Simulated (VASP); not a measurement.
How long does HSE06 take for C30Sb?

The system is a supercell of composition C30Sb with a charge of −2 per cell. A run at the HSE06 level (31 atoms, 1×1×1 shifted k mesh) needed 8.3 min in VASP, with 1 MPI rank on an Intel Xeon (Emerald Rapids).

Cell: 31 atoms, edges of 6.186 Å, angles of 109.5°, 5.88 Å³ per atom. Single points with forces, stress and populations, computed with VASP 6.6.1. Settings: spin-polarised; total moment held.

Method  Basis                k mesh         Largest force (eV/Å)  Net moment (μB)  Wall time  Hardware                                 Notes
PBE     PAW (C, Sb), 520 eV  1×1×1          1.373                 1.00             59 s       1 MPI rank, AMD EPYC (Zen 5)
r²SCAN  PAW (C, Sb), 580 eV  1×1×1 shifted  0.166                 1.00             3.8 min    1 MPI rank, Intel Xeon                   symmetry off
HSE06   PAW (C, Sb), 520 eV  1×1×1 shifted  0.086                 1.00             8.3 min    1 MPI rank, Intel Xeon (Emerald Rapids)  PRECFOCK = Fast; symmetry off; also field gradients

No ratio to PBE is drawn for r²SCAN or HSE06, since the runs differ in hardware and settings. The times of r²SCAN and HSE06 include a first step with PBE, which took 99 s and 70 s.

Each step of the HSE06 run was launched with:
    mpirun -np 1 vasp_std > vasp.out

Times are wall-clock times, each measured once on a shared host, where other jobs can slow it. The 1×1×1 mesh is coarse, and a denser one would cost more. The results hold for the settings shown, and need not be converged.
